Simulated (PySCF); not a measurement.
# C5H3F3NO at 3 levels of theory: results, times and hardware

C5H3F3NO (SMILES FC(F)(F)Oc1ccc[n-]1) has 13 atoms, and is taken here with a charge of −1 and with spin multiplicity 1. A TDDFT calculation at the PBE0/def2-SVPD level (236 basis functions) finished in 45 s in PySCF, on 1 thread of an Arm Neoverse V2.

Neighbour distances include: C–F 1.35 to 1.37 Å, C–O 1.28 to 1.45 Å, C–N 1.33 to 1.35 Å, C–C 1.38 to 1.41 Å. TDDFT calculations with polarisability, computed with PySCF 2.14.0 (with in-house routines). Settings: density fitting.

| Method | Basis | Lowest singlet excitation (eV) | HOMO–LUMO gap (eV) | Wall time | Hardware | Notes |
| --- | --- | --- | --- | --- | --- | --- |
| BHandHLYP | 6-31G (96 functions) | 7.26 | 10.07 | 11 s | 1 thread, Arm Neoverse V2 | 3 singlets; continuum solvent, acetonitrile |
| PBE0 | def2-SVPD (236 functions) | 4.51 | 5.39 | 45 s | 1 thread, Arm Neoverse V2 | 6 singlets and 2 triplets |
| WP04 | cc-pVDZ (155 functions) | 5.90 | 6.54 | 27 s | 1 thread, Intel Xeon Platinum 8375C (Ice Lake) | 1 singlet |

No ratio to BHandHLYP/6-31G is drawn for PBE0/def2-SVPD or WP04/cc-pVDZ, since the runs differ in hardware or settings.

Times are wall-clock times, each measured once on a shared host, where other jobs can slow it. The results hold for the settings shown, and need not be converged.
